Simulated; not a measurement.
# Timings for GeSi2H5F2: HF and r²SCAN

GeSi2H5F2 (SMILES [F][GeH+][SiH](F)[SiH3]) has 10 atoms, and is taken here with a charge of +1 and with spin multiplicity 1. A run at the r²SCAN-D4/def2-SVP level (121 basis functions) needed 2.8 s, on 2 threads of an Arm Neoverse V2.

Neighbour distances include: Ge–Si 2.77 Å, Ge–F 1.79 Å, Si–Si 2.44 Å, Si–F 1.61 Å. Single points, run with an electronic-structure code. Each one ran with 2 threads of an Arm Neoverse V2.

| Method | Basis | Energy (hartree) | HOMO–LUMO gap (eV) | Wall time | Notes |
| --- | --- | --- | --- | --- | --- |
| r²SCAN-D4 | def2-SVP (121 functions) | −2857.67285 | 3.38 | 2.8 s | no search from other starts |
| HF | STO-3G (51 functions) | −2821.73401 | – | 0.30 s |  |

No cost ratio is given, since the runs differ in settings.

The r²SCAN-D4/def2-SVP run was launched with `dft run input.yaml --threads 2 --pin off --max-ram 4350MiB --events-out events.jsonl --progress --plain --runs-dir runs`.

Each time is the wall time of a single run on a shared host, where other jobs can slow it. The program was a development build of December 2026, and later builds may differ in speed. Unless noted, its times include a search for a lower state from other starts. The results hold for the settings shown, and need not be converged.
